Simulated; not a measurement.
C2H8OSi at 11 levels of theory: results, times and hardware

C2H8OSi (SMILES CC(O)[SiH3]) has 12 atoms, and is taken here as neutral and with spin multiplicity 1. A run at the CCSD(T)/def2-TZVPP level (247 basis functions) needed 63 s, on 4 threads of an Intel Xeon Platinum 8259CL (Cascade Lake). Every run below took under five minutes.

Neighbour distances include: Si–C 1.90 Å, C–O 1.42 Å, C–C 1.52 Å, Si–H 1.48 to 1.49 Å. Single points, computed with an electronic-structure code. Hardware for each run: 4 threads of an Intel Xeon Platinum 8259CL (Cascade Lake).

Method     Basis                       Energy (hartree)  Correlation energy (hartree)  HOMO–LUMO gap (eV)  Dipole (D)  Wall time  Notes
LDA        def2-TZVPP (247 functions)  −443.31448        –                             6.04                –           1.2 s
BLYP-D4    def2-TZVPP (247 functions)  −445.74504        –                             6.08                –           1.8 s
B97M-V     def2-TZVPP (247 functions)  −445.70057        –                             6.80                –           7.0 s
r²SCAN-D4  def2-TZVPP (247 functions)  −445.68257        –                             7.02                1.97        3.6 s      also forces
HSE06-D4   def2-TZVPP (247 functions)  −445.48408        –                             7.79                –           2.8 s
LC-ωPBE    def2-TZVPP (247 functions)  −445.61989        –                             13.46               –           2.5 s
PBE0-D4    def2-TZVPP (247 functions)  −445.50003        –                             8.57                –           2.4 s
PBE-QIDH   def2-TZVPP (247 functions)  −445.38908        –                             –                   –           4.9 s      8 frozen orbitals
MP2        def2-QZVPP (481 functions)  −445.03904        −0.77552                      –                   –           19 s       8 frozen orbitals
RPA@PBE    def2-TZVPP (247 functions)  −445.43040        −1.23194                      –                   –           4.3 s      8 frozen orbitals
CCSD(T)    def2-TZVPP (247 functions)  −445.04639        −0.79946                      –                   –           63 s       8 frozen orbitals

On like hardware and at like settings, PBE-QIDH/def2-TZVPP took about 3.9 times as long as LDA/def2-TZVPP, RPA@PBE/def2-TZVPP about 3.4 times and CCSD(T)/def2-TZVPP about 50 times. No ratio to LDA/def2-TZVPP is drawn for r²SCAN-D4/def2-TZVPP or MP2/def2-QZVPP, since the runs differ in settings.

The CCSD(T)/def2-TZVPP run was launched with:
    dft run in.yaml --threads 4 --pin off --events-out ev --progress --plain --max-ram 10444MiB

Each time is the wall time of a single run on a host shared with other jobs, which makes it rough. The program was a development build of December 2026, and later builds may differ in speed. Unless noted, its times include a search for a lower state from other starts. Results belong to these settings; their convergence is not shown here.
